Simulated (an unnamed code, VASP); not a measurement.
# How long does HSE06 take for Al33N31?

The system is a supercell of composition Al33N31 with a charge of −1 per cell. A run at the HSE06 level (64 atoms, 1×1×1 shifted k mesh) finished in 4.0 min in the unnamed code, on 7 threads of an Arm Neoverse V2.

Cell: 64 atoms, edges of 8.755 Å, angles of 90°, 10.49 Å³ per atom. Single point with forces, populations and analysis of states, run with the unnamed code. Settings: plane waves to 420 eV with PAW; a 1×1×1 shifted k mesh; spin-polarised; symmetry off. HSE06 took 4.0 min on 7 threads of an Arm Neoverse V2. Result: gap 1.24 eV, largest force 0.230 eV/Å, net moment 1.00 μB.

The cell is the same as above. Single point with forces, stress and populations, computed with VASP 6.6.1. Settings: plane waves to 520 eV with PAW (Al, N); a 1×1×1 shifted k mesh; spin-polarised; symmetry off. PBEsol result: largest force 0.130 eV/Å, net moment 0.99 μB.

The HSE06 run was launched with `dft run in.yaml --threads 7 --pin off --max-ram 13300MiB --runs-dir r --events-out ev --progress --plain`.

Each time is the wall time of a single run on a host shared with other jobs, which makes it rough. The times of the unnamed code are those of a development build of December 2026. With spin, its times can include a search for a lower state. Gaps lie between the cell's highest filled and lowest empty level on the k mesh. The 1×1×1 mesh is coarse, and a denser one would cost more. Results belong to these settings; their convergence is not shown here.
